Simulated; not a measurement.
# LiHCl at 3 levels of theory: results, times and hardware

LiHCl has 3 atoms, and is taken here with a charge of −1 and with spin multiplicity 1. A run at the CCSD(T)/def2-TZVPD level (67 basis functions) needed 5.8 s, on 1 thread of an Arm Neoverse V1. Every run below took under ten seconds.

No bond of normal length joins Cl, Li and H, which come within 2.80 Å. Single points with forces, computed with an electronic-structure code. Settings: aug-cc-pVTZ (119 functions).
- HF: 0.81 s on 1 thread of an Arm Neoverse V1; energy −467.57087 hartree
- PBE0-D4: 4.1 s on 1 thread of an Arm Neoverse N1; energy −468.20524 hartree

No ratio is drawn from the two times, since the runs differ in hardware.

Another geometry was used too. No bond of normal length joins H, Li and Cl, which come within 3.67 Å. Single point with forces, computed with an electronic-structure code. Settings: def2-TZVPD (67 functions). CCSD(T) took 5.8 s on 1 thread of an Arm Neoverse V1. Result: energy −467.80978 hartree, correlation energy −0.30257 hartree.

The CCSD(T)/def2-TZVPD run was launched with `dft run input.yaml --threads 1 --pin off --max-ram 2560MiB --backend cpu --events-out ev --progress --plain --runs-dir out`.

Each time is the wall time of a single run on a shared host, where other jobs can slow it. The times of the program are those of a development build of December 2026. Unless noted, its times include a search for a lower state from other starts. Results belong to these settings; their convergence is not shown here.
